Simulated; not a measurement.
# CaPt5: results and run times by method

The system is a crystal of composition CaPt5. A relaxation of cell and atoms at the r²SCAN level (6 atoms, 9×9×8 k mesh) finished in 4.1 min, on 1 thread of an Arm Neoverse V1. Every run below took under five minutes.

Starting cell: 6 atoms, space group P6/mmm, edges of 5.373, 5.373 and 4.458 Å, angles of 90°, 90° and 120°, 18.58 Å³ per atom. Relaxations of cell and atoms, computed with an electronic-structure code. Settings: no spin polarisation. Hardware for each run: 1 thread of an Arm Neoverse V1.
- PBE (plane waves to 420 eV with PAW; 12×12×8 mesh): 2.2 min; relaxed volume 18.57 Å³/atom, no gap
- r²SCAN (plane waves to 500 eV with PAW; 9×9×8 mesh): 4.1 min; relaxed volume 18.14 Å³/atom, no gap

No ratio is drawn from the two times, since the runs differ in settings.

The r²SCAN run was launched with `dft run input.yaml --threads 1 --pin off --max-ram 2560MiB --backend cpu --events-out ev --progress --plain --runs-dir out`.

Times are wall-clock times, each measured once on a host shared with other jobs, which makes it rough. The program was a development build of December 2026, and later builds may differ in speed. Results belong to these settings; their convergence is not shown here.
